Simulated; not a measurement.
# How long does B3LYP take for CF2InNO?

CF2InNO (SMILES O=C=[N][In]([F])[F]) has 6 atoms, and is taken here as neutral and with spin multiplicity 3, which need not be its ground state. A run at the B3LYP/x2c-TZVPPall level (215 basis functions) took 23 s, on 4 threads of an Arm Neoverse V1. Every run below took under a minute.

Neighbour distances: In–F 1.92 Å, In–N 1.99 Å, C–O 1.16 Å, C–N 1.21 Å. Single point, computed with an electronic-structure code. Settings: def2-TZVP (205 functions); unrestricted; core potential. ωB97X-V took 23 s on 4 threads of an Arm Neoverse V1. Result: energy −557.80629 hartree.

Another geometry was used too. Neighbour distances: In–F 1.93 to 1.99 Å, In–N 1.94 Å, C–O 1.26 Å, C–N 1.11 Å. The geometry need not be a minimum. Single point, computed with an electronic-structure code. Settings: x2c-TZVPPall (215 functions); restricted open-shell; no search from other starts. B3LYP took 23 s on 4 threads of an Arm Neoverse V1. Result: energy −6249.19453 hartree.

The B3LYP/x2c-TZVPPall run was launched with `dft run in.yaml --threads 4 --pin off --events-out ev --progress --plain --max-ram 10444MiB`.

Times are wall-clock times, each measured once on a host shared with other jobs, which makes it rough. The program was a development build of December 2026, and later builds may differ in speed. Unless noted, its times include a search for a lower state from other starts. Results belong to these settings; their convergence is not shown here.
